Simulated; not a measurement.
# What PBE and PBE0 cost for CH3AlBrF

CH3AlBrF (SMILES F[CH]([AlH2])Br) has 7 atoms, and is taken here as neutral and with spin multiplicity 1. A geometry optimisation at the PBE0-D4/def2-TZVP level (165 basis functions) took 2.2 min, on 2 threads of an Arm Neoverse V1. Every run below took under five minutes.

Neighbour distances at the start include: C–Br 1.99 Å, Al–C 2.01 Å, C–F 1.39 Å, Al–H 1.59 to 1.60 Å. Geometry optimisation, run with an electronic-structure code. Settings: def2-TZVP (165 functions). PBE0-D4 took 2.2 min on 2 threads of an Arm Neoverse V1. Result: energy −2955.82856 hartree, dipole 1.21 D.

Neighbour distances at the start include: C–Br 1.87 Å, Al–C 1.97 Å, C–F 1.42 Å, Al–H 1.60 to 1.66 Å. Geometry optimisation, computed with an electronic-structure code. Settings: def2-SVP (93 functions). PBE-D4 took 12 s on 2 threads of an Arm Neoverse V1. Result: energy −2955.13301 hartree, dipole 1.65 D.

The PBE0-D4/def2-TZVP run was launched with `dft run in.yaml --threads 2 --pin off --events-out ev --progress --plain --max-ram 4352MiB`.

Times are wall-clock times, each measured once on a host shared with other jobs, which makes it rough. The times of the program are those of a development build of December 2026. Unless noted, its times include a search for a lower state from other starts. Results belong to these settings; their convergence is not shown here.
